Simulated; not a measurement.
# PHF2 at 12 levels of theory: results, times and hardware

PHF2 has 4 atoms, and is taken here as neutral and with spin multiplicity 5, which need not be its ground state. A run at the CCSD(T)/def2-QZVPP level (214 basis functions) finished in 47 s, on 4 threads of an Arm Neoverse V2. Every run below took under five minutes.

Neighbour distances: P–F 1.63 Å, P–H 1.40 Å. Single points, computed with an electronic-structure code. Settings: unrestricted.

| Method | Basis | Energy (hartree) | Correlation energy (hartree) | Wall time | Hardware | Notes |
| --- | --- | --- | --- | --- | --- | --- |
| BLYP | def2-QZVPP (214 functions) | −541.37183 | – | 25 s | 1 thread, Arm Neoverse V2 |  |
| PBE | def2-QZVPP (214 functions) | −541.04294 | – | 26 s | 1 thread, Arm Neoverse V2 |  |
| B97M-V | def2-QZVPP (214 functions) | −541.19762 | – | 76 s | 1 thread, Arm Neoverse V2 |  |
| r²SCAN | def2-QZVPP (214 functions) | −541.28010 | – | 11 s | 1 thread, Arm Neoverse V2 |  |
| HF | def2-QZVPP (214 functions) | −539.93651 | – | 5.5 s | 1 thread, Arm Neoverse V2 |  |
| B3LYP | def2-QZVPP (214 functions) | −541.38587 | – | 8.0 s | 1 thread, Arm Neoverse V2 |  |
| PBE0 | def2-QZVPP (214 functions) | −541.04984 | – | 8.5 s | 1 thread, Arm Neoverse V2 |  |
| ωB97M-V | def2-QZVPP (214 functions) | −541.27169 | – | 30 s | 1 thread, Arm Neoverse V2 |  |
| B2PLYP | def2-QZVPP (214 functions) | −541.14493 | – | 29 s | 1 thread, Arm Neoverse V2 | 7 frozen orbitals |
| RPA@PBE | cc-pVDZ (51 functions) | −540.49049 | −0.75232 | 9.5 s | 1 thread, AMD EPYC 7R13 (Zen 3) | 7 frozen orbitals |
| CCSD(T) | def2-QZVPP (214 functions) | −540.64584 | −0.70933 | 47 s | 4 threads, Arm Neoverse V2 | 7 frozen orbitals |
| CCSDT(Q) | cc-pVDZ (51 functions) | −540.28934 | −0.49291 | 20 s | 1 × NVIDIA H100 + 2 threads, AMD EPYC 7R13 (Zen 3) | 7 frozen orbitals |

No ratio to PBE/def2-QZVPP is drawn for the higher levels, because of different hardware or settings or searches for a lower state.

The CCSD(T)/def2-QZVPP run was launched with `dft run in.yaml --threads 4 --pin off --events-out ev --progress --plain --max-ram 9574MiB`.

Times are wall-clock times, each measured once on a shared host, where other jobs can slow it. Other jobs may have used the GPU too. The program was a development build of December 2026, and later builds may differ in speed. Unless noted, its times include a search for a lower state from other starts. The results hold for the settings shown, and need not be converged.
